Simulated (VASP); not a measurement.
# The cost of calculations on HfMo

The system is a crystal of composition HfMo. A relaxation of cell and atoms at the r²SCAN level (2 atoms, 20×20×12 k mesh) needed 9.4 min in VASP, with 4 MPI ranks on an Intel Xeon 6975P-C (Granite Rapids). Every run below took under ten minutes.

Starting cell: 2 atoms, space group Cmmm, edges of 2.984, 2.984 and 4.447 Å, angles of 90°, 90° and 111.9°, 18.38 Å³ per atom. Relaxations of cell and atoms, computed with VASP 6.6.1. Settings: no spin polarisation.

| Method | Basis | k mesh | Relaxed volume (Å³/atom) | Gap (eV) | Wall time | Hardware |
| --- | --- | --- | --- | --- | --- | --- |
| LDA | PAW (Hf_pv, Mo_sv), 500 eV | 8×8×5 | 17.19 | none | 2.0 min | 1 MPI rank, AMD EPYC (Zen 5) |
| PBE | PAW (Hf_pv, Mo_sv), 600 eV | 10×10×6 | 18.35 | none | 5.6 min | 1 MPI rank, AMD EPYC 7R13 (Zen 3) |
| r²SCAN | PAW (Hf_pv, Mo_sv), 600 eV | 20×20×12 | 18.16 | none | 9.4 min | 4 MPI ranks, Intel Xeon 6975P-C (Granite Rapids) |

No ratio to PBE is drawn for r²SCAN, since the runs differ in hardware and settings. The time of r²SCAN includes a first step with PBE, which took 36 s.

Each step of the r²SCAN run was launched with `mpirun -np 4 vasp_std > vasp.out`.

Each time is the wall time of a single run on a shared host, where other jobs can slow it. Results belong to these settings; their convergence is not shown here.
